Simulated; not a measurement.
What r²SCAN and CCSD(T) cost for C6H6Se

C6H6Se (SMILES C=c1ccc(=C)[se]1) has 13 atoms, and is taken here as neutral and with spin multiplicity 1. A run at the CCSD(T)/def2-SVP level (146 basis functions) took 26 s, on 4 threads of an Intel Xeon Platinum 8175M (Skylake). Every run below took under a minute.

Neighbour distances: C–Se 1.92 Å, C–C 1.36 to 1.46 Å, C–H 1.10 Å. Single points, computed with an electronic-structure code. Each run used 4 threads of an Intel Xeon Platinum 8175M (Skylake).

Method   Basis                       Energy (hartree)  Correlation energy (hartree)  Wall time  Notes
MP2      def2-TZVPP (318 functions)  −2631.79265       −1.22609                      12 s       15 frozen orbitals
CCSD(T)  def2-SVP (146 functions)    −2631.12521       −1.11102                      26 s       15 frozen orbitals

No cost ratio is given, since the runs differ in settings.

Another geometry was used too. Neighbour distances: C–Se 1.92 Å, C–C 1.33 to 1.45 Å, C–H 1.08 Å. Single point, run with an electronic-structure code. Settings: def2-SVP (146 functions); no search from other starts. r²SCAN-D4 took 1.7 s on 4 threads of an Intel Xeon Platinum 8175M (Skylake). Result: energy −2633.14596 hartree.

The CCSD(T)/def2-SVP run was launched with:
    dft run input.yaml --threads 4 --pin off --max-ram 7830MiB --events-out events.jsonl --progress --plain --runs-dir runs

Times are wall-clock times, each measured once on a host shared with other jobs, which makes it rough. The times of the program are those of a development build of December 2026. Unless noted, its times include a search for a lower state from other starts. Results belong to these settings; their convergence is not shown here.
